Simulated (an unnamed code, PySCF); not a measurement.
# C2H8GeOSi2: results and run times by method

C2H8GeOSi2 (SMILES C#[C][GeH2][SiH2]O[SiH3]) has 14 atoms, and is taken here as neutral and with spin multiplicity 1.

Neighbour distances include: Ge–Si 2.34 Å, Ge–C 1.90 Å, Si–O 1.62 Å, C–C 1.20 Å. Single points, run with the unnamed code. Each run used 4 threads of an Arm Neoverse V1.
- r²SCAN-D4 (def2-SVP, 150 functions; no search from other starts): 2.0 s; energy −2811.51753 hartree
- HF (STO-3G, 59 functions): 0.26 s; energy −2776.26251 hartree

No cost ratio is given, since the runs differ in settings.

Neighbour distances include: Ge–Si 2.34 Å, Ge–C 1.90 Å, Si–O 1.62 Å, C–C 1.20 Å. NMR calculation with field gradients and fields on a grid, computed with PySCF 2.14.0 (with in-house routines). Settings: pcSseg-1 (180 functions); density fitting; PBE0. Result: mean C shielding 93.2 ppm, mean H shielding 27.14 ppm, HOMO–LUMO gap 7.08 eV.

The r²SCAN-D4/def2-SVP run was launched with `dft run input.yaml --threads 4 --pin off --max-ram 7830MiB --events-out events.jsonl --progress --plain --runs-dir runs`.

Each time is the wall time of a single run on a shared host, where other jobs can slow it. The times of the unnamed code are those of a development build of December 2026. Unless noted, its times include a search for a lower state from other starts. The results hold for the settings shown, and need not be converged.
